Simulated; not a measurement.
# CH4AlBF2Mg: results and run times by method

CH4AlBF2Mg has 10 atoms, and is taken here as neutral and with spin multiplicity 1. A run at the r²SCAN-D4/def2-SVP level (112 basis functions) finished in 2.1 s, on 2 threads of an Arm Neoverse V1. Every run below took under ten seconds.

Neighbour distances include: Mg–Al 2.51 Å, Al–F 1.68 Å, Mg–C 2.21 Å, Mg–B 2.24 Å. Single points, computed with an electronic-structure code. Each run used 2 threads of an Arm Neoverse V1.
- r²SCAN-D4 (def2-SVP, 112 functions; no search from other starts): 2.1 s; energy −707.15372 hartree
- HF (STO-3G, 42 functions): 0.18 s; energy −696.37435 hartree

No ratio is drawn from the two times, since the runs differ in settings.

The r²SCAN-D4/def2-SVP run was launched with `dft run input.yaml --threads 2 --pin off --max-ram 4350MiB --events-out events.jsonl --progress --plain --runs-dir runs`.

Each time is the wall time of a single run on a host shared with other jobs, which makes it rough. The times of the program are those of a development build of December 2026. Unless noted, its times include a search for a lower state from other starts. Results belong to these settings; their convergence is not shown here.
